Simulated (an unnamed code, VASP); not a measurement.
# CaCdF4: results and run times by method

The system is a crystal of composition CaCdF4. A run at the HSE06 level (6 atoms, 4×4×4 k mesh) finished in 44 s in the unnamed code, on 4 threads of an Arm Neoverse V2.

Cell: 6 atoms, space group R-3m, edges of 6.644 Å, angles of 33.5°, 13.23 Å³ per atom. Single points with forces, stress and bands on a path, run with the unnamed code. Settings: no spin polarisation. Each run used 4 threads of an Arm Neoverse V2.

| Method | Basis | k mesh | Gap (eV) | Pressure (GPa) | Largest force (eV/Å) | Wall time | Notes |
| --- | --- | --- | --- | --- | --- | --- | --- |
| PBE | PAW, 420 eV | 8×8×8 | 4.49 | 4.4 | 0.077 | 4.0 s |  |
| r²SCAN | PAW, 500 eV | 8×8×8 | 5.17 | 0.0 | 0.000 | 6.5 s |  |
| HSE06 | PAW, 420 eV | 4×4×4 | 6.59 | 1.6 | 0.013 | 44 s |  |
| PBE0 | PAW, 420 eV | 4×4×4 | 7.36 | 1.3 | 0.010 | 45 s | also fields on a grid |

No ratio to PBE is drawn for r²SCAN, HSE06 or PBE0, since the runs differ in settings.

Starting cell: 6 atoms, space group R-3m, edges of 6.748 Å, angles of 33.4°, 13.84 Å³ per atom. Relaxations of cell and atoms, computed with VASP 6.6.1. Settings: plane waves to 600 eV with PAW (Ca_sv, Cd, F); an 8×8×8 k mesh; no spin polarisation. Each run used 1 MPI rank on an Intel Xeon.

| Method | Relaxed volume (Å³/atom) | Gap (eV) |
| --- | --- | --- |
| PBEsol | 13.20 | 4.31 |
| r²SCAN | 13.30 | 5.12 |

The cell relaxes to 13.30 Å³ per atom with r²SCAN, against 13.20 with PBEsol.

The HSE06 run was launched with `dft run input.yaml --threads 4 --pin off --max-ram 6451MiB --backend cpu --events-out ev --progress --plain --runs-dir out`.

Times are wall-clock times, each measured once on a shared host, where other jobs can slow it. The unnamed code was a development build of December 2026, and later builds may differ in speed. Gaps are read on the k mesh, which can miss the band edges. Results belong to these settings; their convergence is not shown here.
